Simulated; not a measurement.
# What HF and r²SCAN cost for CH2GeTeZn

CH2GeTeZn has 6 atoms, and is taken here as neutral and with spin multiplicity 1. A run at the r²SCAN-D4/def2-SVP level (113 basis functions) took 5.7 s, on 2 threads of an Intel Xeon at 2.5 GHz (Skylake/Cascade Lake).

Neighbour distances include: Ge–Te 2.57 Å, Zn–Te 2.55 Å, Ge–C 2.06 Å, Zn–C 2.04 Å. Single points, computed with an electronic-structure code. Each run used 2 threads of an Intel Xeon at 2.5 GHz (Skylake/Cascade Lake).

| Method | Basis | Energy (hartree) | Wall time | Notes |
| --- | --- | --- | --- | --- |
| r²SCAN-D4 | def2-SVP (113 functions) | −4163.26370 | 5.7 s | no search from other starts; core potential |
| HF | STO-3G (70 functions) | −10394.78608 | 36 s |  |

No cost ratio is given, since the runs differ in settings.

The r²SCAN-D4/def2-SVP run was launched with `dft run input.yaml --threads 2 --pin off --max-ram 4350MiB --events-out events.jsonl --progress --plain --runs-dir runs`.

Times are wall-clock times, each measured once on a shared host, where other jobs can slow it. The times of the program are those of a development build of December 2026. Unless noted, its times include a search for a lower state from other starts. The results hold for the settings shown, and need not be converged.
